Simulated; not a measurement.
# Timings for Ge2H3F: HF and r²SCAN

Ge2H3F (SMILES [F][GeH2][GeH]) has 6 atoms, and is taken here as neutral and with spin multiplicity 1. A run at the r²SCAN-D4/def2-SVP level (93 basis functions) took 5.1 s, on 1 thread of an Intel Xeon at 2.5 GHz (Skylake/Cascade Lake). Every run below took under ten seconds.

Neighbour distances: Ge–Ge 2.49 Å, Ge–F 1.80 Å, Ge–H 1.54 to 1.61 Å. Single points, computed with an electronic-structure code. Each one ran with 1 thread of an Intel Xeon at 2.5 GHz (Skylake/Cascade Lake).
- r²SCAN-D4 (def2-SVP, 93 functions; no search from other starts): 5.1 s; energy −4254.97672 hartree, HOMO–LUMO gap 2.02 eV
- HF (STO-3G, 44 functions): 1.1 s; energy −4203.22998 hartree

No ratio is drawn from the two times, since the runs differ in settings.

The r²SCAN-D4/def2-SVP run was launched with `dft run input.yaml --threads 1 --pin off --max-ram 2610MiB --events-out events.jsonl --progress --plain --runs-dir runs`.

Times are wall-clock times, each measured once on a shared host, where other jobs can slow it. The times of the program are those of a development build of December 2026. Unless noted, its times include a search for a lower state from other starts. The results hold for the settings shown, and need not be converged.
